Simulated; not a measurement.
SiH6O: results and run times by method

SiH6O (SMILES O[SiH3].[H][H]) has 8 atoms, and is taken here as neutral and with spin multiplicity 1. A run at the CCSD(T)/def2-TZVPPD level (190 basis functions) finished in 26 s, on 2 threads of an Arm Neoverse V1. Every run below took under a minute.

Neighbour distances: Si–O 1.65 Å, Si–H 1.48 to 1.49 Å, O–H 0.96 Å, H–H 0.75 Å. No bond of normal length joins H2 and SiH4O, which come within 2.78 Å. Single points, run with an electronic-structure code. Each run used 2 threads of an Arm Neoverse V1.

Method     Basis                        Energy (hartree)  Correlation energy (hartree)  HOMO–LUMO gap (eV)  Wall time  Notes
BLYP-D4    def2-TZVPPD (190 functions)  −368.35392        –                             –                   1.9 s
PBE-D4     def2-TZVPPD (190 functions)  −368.12715        –                             –                   1.4 s
B97M-V     def2-TZVPPD (190 functions)  −368.27308        –                             –                   7.5 s
r²SCAN-D4  def2-TZVPPD (190 functions)  −368.30414        –                             –                   2.9 s
HF         STO-3G (20 functions)        −362.87845        –                             –                   0.10 s
B3LYP-D4   def2-TZVPPD (190 functions)  −368.41226        –                             –                   2.2 s
PBE0-D4    def2-TZVPPD (190 functions)  −368.16184        –                             8.43                1.9 s
ωB97M-V    def2-TZVPPD (190 functions)  −368.30556        –                             –                   7.0 s
B2PLYP     def2-TZVPPD (190 functions)  −368.19915        –                             –                   3.5 s      6 frozen orbitals
MP2        def2-QZVPPD (340 functions)  −367.79733        −0.44017                      –                   10 s       6 frozen orbitals
CCSD(T)    def2-TZVPPD (190 functions)  −367.79915        −0.45529                      –                   26 s       6 frozen orbitals

On like hardware and at like settings, ωB97M-V/def2-TZVPPD took about 4.8 times as long as PBE-D4/def2-TZVPPD, B2PLYP/def2-TZVPPD about 2.4 times and CCSD(T)/def2-TZVPPD about 18 times. No ratio to PBE-D4/def2-TZVPPD is drawn for MP2/def2-QZVPPD, since the runs differ in settings.

The CCSD(T)/def2-TZVPPD run was launched with:
    dft run in.yaml --threads 2 --pin off --events-out ev --progress --plain --max-ram 5222MiB

Times are wall-clock times, each measured once on a shared host, where other jobs can slow it. The times of the program are those of a development build of December 2026. Unless noted, its times include a search for a lower state from other starts. The results hold for the settings shown, and need not be converged.
